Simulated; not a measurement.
# MgBH3Te at 6 levels of theory: results, times and hardware

MgBH3Te has 6 atoms, and is taken here as neutral and with spin multiplicity 1. A run at the CCSD(T)/def2-TZVPP level (155 basis functions) finished in 59 s, on 2 threads of an Arm Neoverse V2. Every run below took under a minute.

Neighbour distances include: Mg–Te 2.63 Å, B–Te 2.10 Å, Mg–B 2.57 Å, Mg–H 1.69 to 2.10 Å. Single points, run with an electronic-structure code. Settings: def2-TZVPP (155 functions); core potential. Each one ran with 2 threads of an Arm Neoverse V2.
- PBE-D4: 1.8 s; energy −494.60814 hartree
- r²SCAN-D4: 4.5 s; energy −494.84647 hartree
- B3LYP-D4: 2.8 s; energy −494.91192 hartree
- PBE0-D4: 2.7 s; energy −494.65477 hartree, HOMO–LUMO gap 4.97 eV
- ωB97M-V: 9.5 s; energy −494.72146 hartree
- CCSD(T) (6 frozen orbitals): 59 s; energy −493.87492 hartree, correlation energy −0.80158 hartree

With matching settings and hardware, r²SCAN-D4 took about 2.5 times as long as PBE-D4, ωB97M-V about 5.3 times and CCSD(T) about 32 times.

The CCSD(T) run was launched with `dft run in.yaml --threads 2 --pin off --events-out ev --progress --plain --max-ram 4352MiB`.

Each time is the wall time of a single run on a shared host, where other jobs can slow it. The times of the program are those of a development build of December 2026. Unless noted, its times include a search for a lower state from other starts. The results hold for the settings shown, and need not be converged.
